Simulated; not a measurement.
SiP2: results and run times by method

SiP2 has 3 atoms, and is taken here as neutral and with spin multiplicity 3, which need not be its ground state. A run at the CCSD(T)/def2-QZVPP level (210 basis functions) needed 3.0 min, on 4 threads of an Arm Neoverse V1.

Neighbour distances: P–P 2.05 Å, Si–P 2.22 Å. Single points, computed with an electronic-structure code.

Method    Basis                       Energy (hartree)  Correlation energy (hartree)  Dipole (D)  Wall time  Hardware                                            Notes
PBE       cc-pVDZ (54 functions)      −971.66780        –                             –           9.5 s      1 thread, Arm Neoverse V1                           unrestricted
r²SCAN    cc-pVDZ (54 functions)      −972.04531        –                             0.69        26 s       1 thread, Arm Neoverse V1                           unrestricted; also forces
HF        cc-pVDZ (54 functions)      −970.34264        –                             –           3.9 s      1 thread, Arm Neoverse V1                           unrestricted
B3LYP     cc-pVDZ (54 functions)      −972.16780        –                             –           3.3 s      1 thread, Arm Neoverse V1                           unrestricted
HSE06     cc-pVDZ (54 functions)      −971.72679        –                             –           10 s       1 thread, Arm Neoverse V1                           unrestricted
r²SCAN0   cc-pVDZ (54 functions)      −972.03146        –                             –           8.0 s      1 thread, Arm Neoverse V1                           unrestricted
B2PLYP    cc-pVDZ (54 functions)      −971.73216        –                             –           5.5 s      1 thread, Arm Neoverse V1                           15 frozen orbitals; unrestricted
MP2       cc-pVDZ (54 functions)      −970.62866        −0.30006                      –           10 s       1 thread, Arm Neoverse V1                           15 frozen orbitals; restricted open-shell
RPA@PBE   cc-pVDZ (54 functions)      −970.80519        −0.49078                      –           17 s       1 thread, Arm Neoverse V1                           15 frozen orbitals; unrestricted
CCSD(T)   cc-pVDZ (54 functions)      −970.67185        −0.32920                      –           39 s       1 thread, Arm Neoverse V1                           15 frozen orbitals; unrestricted; also forces
CCSD(T)   def2-TZVPP (126 functions)  −970.77996        −0.41151                      –           15 s       1 × NVIDIA H100 + 2 threads, AMD EPYC 7R13 (Zen 3)  15 frozen orbitals; unrestricted
CCSD(T)   def2-QZVPP (210 functions)  −970.83387        −0.43783                      –           3.0 min    4 threads, Arm Neoverse V1                          15 frozen orbitals; unrestricted
CCSDT(Q)  cc-pVDZ (54 functions)      −970.67566        −0.33301                      –           96 s       1 thread, Arm Neoverse V1                           15 frozen orbitals; unrestricted

No ratio to PBE/cc-pVDZ is drawn for the higher levels, because of different hardware or settings or searches for a lower state. ⟨S²⟩ of the unrestricted determinant reaches 2.15, against 2.00 for a pure spin state. CCSDT(Q)/cc-pVDZ lies 3.81 millihartree below CCSD(T)/cc-pVDZ.

The CCSD(T)/def2-QZVPP run was launched with:
    dft run in.yaml --threads 4 --pin off --events-out ev --progress --plain --max-ram 9574MiB

Each time is the wall time of a single run on a shared host, where other jobs can slow it. Other jobs may have used the GPU too. The program was a development build of December 2026, and later builds may differ in speed. Unless noted, its times include a search for a lower state from other starts. Results belong to these settings; their convergence is not shown here.
